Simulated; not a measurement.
HfZr2Se6 at 3 levels of theory: results, times and hardware

The system is a crystal of composition HfZr2Se6. A run at the r²SCAN level (9 atoms, 6×6×6 k mesh) needed 2.6 min, on 4 threads of an Arm Neoverse V1. Every run below took under five minutes.

Cell: 9 atoms, space group P-31m, edges of 6.564, 6.564 and 6.941 Å, angles of 90°, 90° and 120°, 28.77 Å³ per atom. Single points with forces and stress, computed with an electronic-structure code. Settings: no spin polarisation. Each run used 4 threads of an Arm Neoverse V1.

Method  Basis        k mesh  Gap (eV)  Pressure (GPa)  Largest force (eV/Å)  Wall time  Notes
PBE     PAW, 420 eV  3×3×4   0.56      0.0             0.005                 5.5 s
PBEsol  PAW, 420 eV  6×6×6   0.39      −2.6            0.273                 95 s       also bands on a path, DOS, Bader charges, populations and fields on a grid
r²SCAN  PAW, 500 eV  6×6×6   0.77      −0.7            0.169                 2.6 min    also bands on a path, DOS, Bader charges, populations and fields on a grid

No ratio to PBE is drawn for r²SCAN, since the runs differ in settings.

The r²SCAN run was launched with:
    dft run input.yaml --threads 4 --pin off --max-ram 8192MiB --backend cpu --events-out ev --progress --plain --runs-dir out

Each time is the wall time of a single run on a shared host, where other jobs can slow it. The program was a development build of December 2026, and later builds may differ in speed. Gaps are read on the k mesh, which can miss the band edges. Results belong to these settings; their convergence is not shown here.
